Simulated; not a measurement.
# Timings for MgBH3S: PBE, CCSD(T) and more

MgBH3S has 6 atoms, and is taken here as neutral and with spin multiplicity 1. A run at the CCSD(T)/def2-TZVPP level (147 basis functions) needed 18 s, on 2 threads of an Arm Neoverse V2.

Neighbour distances include: Mg–S 2.32 Å, B–S 1.75 Å, Mg–B 2.48 Å, Mg–H 1.69 to 2.08 Å. Single points, computed with an electronic-structure code. Settings: def2-TZVPP (147 functions). Each one ran with 2 threads of an Arm Neoverse V2.

| Method | Energy (hartree) | Correlation energy (hartree) | HOMO–LUMO gap (eV) | Wall time | Notes |
| --- | --- | --- | --- | --- | --- |
| PBE-D4 | −624.63932 | – | – | 1.4 s |  |
| r²SCAN-D4 | −624.91081 | – | – | 3.4 s |  |
| B3LYP-D4 | −625.03645 | – | – | 1.9 s |  |
| PBE0-D4 | −624.70006 | – | 5.99 | 1.7 s |  |
| ωB97M-V | −624.92738 | – | – | 6.5 s |  |
| CCSD(T) | −624.17809 | −0.54590 | – | 18 s | 7 frozen orbitals |

With matching settings and hardware, r²SCAN-D4 took about 2.3 times as long as PBE-D4, ωB97M-V about 4.5 times and CCSD(T) about 12 times.

The CCSD(T) run was launched with `dft run in.yaml --threads 2 --pin off --events-out ev --progress --plain --max-ram 4352MiB`.

Each time is the wall time of a single run on a host shared with other jobs, which makes it rough. The program was a development build of December 2026, and later builds may differ in speed. Unless noted, its times include a search for a lower state from other starts. Results belong to these settings; their convergence is not shown here.
